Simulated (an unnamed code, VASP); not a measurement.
# The cost of calculations on BN

The system is a crystal of composition BN. A run at the G₀W₀+BSE@PBE level (2 atoms, 7×7×7 k mesh) needed 18 min in VASP, with 1 MPI rank on an Intel Xeon Platinum 8559C (Emerald Rapids).

Cell: 2 atoms, space group Fmm2, edges of 4.112, 2.502 and 3.713 Å, angles of 80.3°, 36.8° and 62.9°, 9.48 Å³ per atom. Single points, computed with VASP 6.6.1. Settings: no spin polarisation.

| Method | Basis | k mesh | Gap (eV) | Lowest direct exciton (eV) | Pressure (GPa) | Largest force (eV/Å) | Wall time | Hardware | Notes |
| --- | --- | --- | --- | --- | --- | --- | --- | --- | --- |
| PBE | PAW (B_GW, N_GW), 500 eV | 6×6×6 | 3.85 | – | – | 0.009 | 16 s | 1 MPI rank, AMD EPYC 7R43 (Zen 3) | also forces, stress and fields on a grid |
| r²SCAN | PAW (B, N), 580 eV | 11×11×11 | 4.38 | – | −0.1 | 0.009 | 3.1 min | 1 MPI rank, AMD EPYC 9R45 (Zen 5) | also forces and stress |
| HSE06 | PAW (B, N), 520 eV | 7×7×7 | 5.43 | – | −1.3 | 0.010 | 15 min | 1 MPI rank, Intel Xeon 6975P-C (Granite Rapids) | also forces and stress |
| PBE0 | PAW (B, N), 520 eV | 8×8×8 | 5.80 | – | −1.4 | 0.010 | 39 min | 1 MPI rank, Intel Xeon 6975P-C (Granite Rapids) | PRECFOCK = Fast; also forces, stress and bands on a path |
| G₀W₀@LDA | PAW (B_GW, N_GW), 450 eV | 6×6×6 | 5.29 | – | – | – | 11 min | 1 MPI rank, AMD EPYC 7R43 (Zen 3) | 60 bands; screening to 120 eV; PRECFOCK = Fast |
| G₀W₀@PBE | PAW (B_GW, N_GW), 450 eV | 6×6×6 | 5.34 | – | – | – | 9.3 min | 1 MPI rank, AMD EPYC 7R43 (Zen 3) | 60 bands; screening to 120 eV; PRECFOCK = Fast |
| evGW₀@PBE | PAW (B_GW, N_GW), 450 eV | 6×6×6 | 5.62 | – | – | – | 26 min | 1 MPI rank, Intel Xeon Platinum 8488C (Sapphire Rapids) | 60 bands; screening to 120 eV; 4 iterations; PRECFOCK = Fast |
| G₀W₀+BSE@PBE | PAW (B_GW, N_GW), 450 eV | 7×7×7 | 5.65 | 5.53 | – | – | 18 min | 1 MPI rank, Intel Xeon Platinum 8559C (Emerald Rapids) | 47 bands; screening to 100 eV; BSE over 4 filled and 6 empty bands; PRECFOCK = Fast in GW |

No ratio to PBE is drawn for the higher levels, since the runs differ in hardware or settings. The 5.29 eV of G₀W₀@LDA is a quasiparticle gap; its starting point has 3.65 eV. The exciton of G₀W₀+BSE@PBE is to be compared with that run's direct quasiparticle gap of 6.72 eV. The times of HSE06 and PBE0 include a first step with PBE, which took 6.3 s and 7.9 s. Of the 18 min for G₀W₀+BSE@PBE, the GW step itself took 13 min and the BSE step took 4.9 min.

The starting cell is the same as above. Relaxations of cell and atoms, computed with the unnamed code. Settings: no spin polarisation.

| Method | Basis | k mesh | Relaxed volume (Å³/atom) | Gap (eV) |
| --- | --- | --- | --- | --- |
| PBE | PAW, 420 eV | 13×13×13 | 11.55 | 4.41 |
| r²SCAN | PAW (an earlier set), 500 eV | 12×12×12 | 9.41 | 4.31 |
| HSE06 | PAW, 420 eV | 8×8×8 | 10.68 | 5.64 |
| PBEsol0 | PAW, 420 eV | 7×7×7 | 9.46 | 6.18 |

No ratio to PBE is drawn for r²SCAN, HSE06 or PBEsol0, since the runs differ in hardware and settings.

Another cell: 2 atoms, space group Fmm2, edges of 4.100, 2.500 and 3.700 Å, angles of 80.3°, 36.9° and 62.8°, 9.43 Å³ per atom. Single point, computed with the unnamed code. Settings: plane waves to 1240 eV with norm-conserving potentials; a 6×6×6 k mesh; no spin polarisation; RPA@PBE (response to 382 eV, extrapolated). Result: correlation energy −6.823 eV/atom.

Cell: 2 atoms, space group Fmm2, edges of 4.112, 2.502 and 3.713 Å, angles of 80.3°, 36.8° and 62.9°, 9.48 Å³ per atom. Single points, run with the unnamed code. Settings: plane waves to 420 eV with PAW; an 8×8×8 k mesh; no spin polarisation.

| Method | Gap (eV) | Pressure (GPa) | Largest force (eV/Å) | Notes |
| --- | --- | --- | --- | --- |
| PBE | 3.83 | 3.2 | 0.010 | also forces and stress |
| G₀W₀@PBEsol | 5.44 | – | – | 140 empty bands; screening to 220 eV; contour deformation |

The 5.44 eV of G₀W₀@PBEsol is a quasiparticle gap; its starting point has 3.72 eV.

Each step of the G₀W₀+BSE@PBE run was launched with `mpirun -np 1 vasp_std > vasp.out`.

Each time is the wall time of a single run on a shared host, where other jobs can slow it. The unnamed code was a development build of December 2026. Gaps are read on the k mesh, which can miss the band edges. Results belong to these settings; their convergence is not shown here.
